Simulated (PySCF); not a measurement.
# C6H9BS: results and run times by method

C6H9BS (SMILES CB(C)c1cccs1) has 17 atoms, and is taken here as neutral and with spin multiplicity 1. An NMR calculation at the B3LYP/pcSseg-1 level (188 basis functions) needed 26 s in PySCF, on 1 thread of an Arm Neoverse V1. Every run below took under a minute.

Neighbour distances: C–S 1.70 to 1.74 Å, C–C 1.38 to 1.41 Å, B–C 1.55 to 1.58 Å, C–H 1.09 to 1.10 Å. NMR calculations, run with PySCF 2.14.0 (with in-house routines). Settings: pcSseg-1 (188 functions); density fitting. Each one ran with 1 thread of an Arm Neoverse V1.

| Method | Mean C shielding (ppm) | Mean H shielding (ppm) | HOMO–LUMO gap (eV) | Wall time | Notes |
| --- | --- | --- | --- | --- | --- |
| B3LYP | 78.7 | 28.14 | 5.16 | 26 s |  |
| PBE0 | 84.3 | 27.96 | 5.55 | 36 s | also field gradients and fields on a grid |

No cost ratio is given, since the runs differ in settings.

Times are wall-clock times, each measured once on a shared host, where other jobs can slow it. Results belong to these settings; their convergence is not shown here.
